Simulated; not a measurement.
# C2H10SSi3 at 3 levels of theory: results, times and hardware

C2H10SSi3 (SMILES [SiH3]S[SiH]1CC[SiH2]1) has 16 atoms, and is taken here as neutral and with spin multiplicity 1. A run at the CCSD(T)/def2-SVP level (150 basis functions) finished in 19 s, on 4 threads of an Arm Neoverse V1.

Neighbour distances include: Si–S 2.16 to 2.17 Å, Si–Si 2.36 Å, Si–C 1.92 to 1.93 Å, C–C 1.56 Å. Single points, computed with an electronic-structure code. Hardware for each run: 4 threads of an Arm Neoverse V1.
- MP2 (def2-TZVPP, 370 functions; 22 frozen orbitals): 11 s; energy −1346.88414 hartree, correlation energy −0.89112 hartree
- CCSD(T) (def2-SVP, 150 functions; 22 frozen orbitals): 19 s; energy −1346.28156 hartree, correlation energy −0.82173 hartree

No cost ratio is given, since the runs differ in settings.

Another geometry was used too. Neighbour distances include: Si–S 2.14 to 2.17 Å, Si–Si 2.33 Å, Si–C 1.93 Å, C–C 1.55 Å. Single point, computed with an electronic-structure code. Settings: def2-SVP (150 functions); no search from other starts. r²SCAN-D4 took 2.7 s on 4 threads of an Arm Neoverse V1. Result: energy −1348.31495 hartree.

The CCSD(T)/def2-SVP run was launched with `dft run input.yaml --threads 4 --pin off --max-ram 7830MiB --events-out events.jsonl --progress --plain --runs-dir runs`.

Times are wall-clock times, each measured once on a host shared with other jobs, which makes it rough. The times of the program are those of a development build of December 2026. Unless noted, its times include a search for a lower state from other starts. Results belong to these settings; their convergence is not shown here.
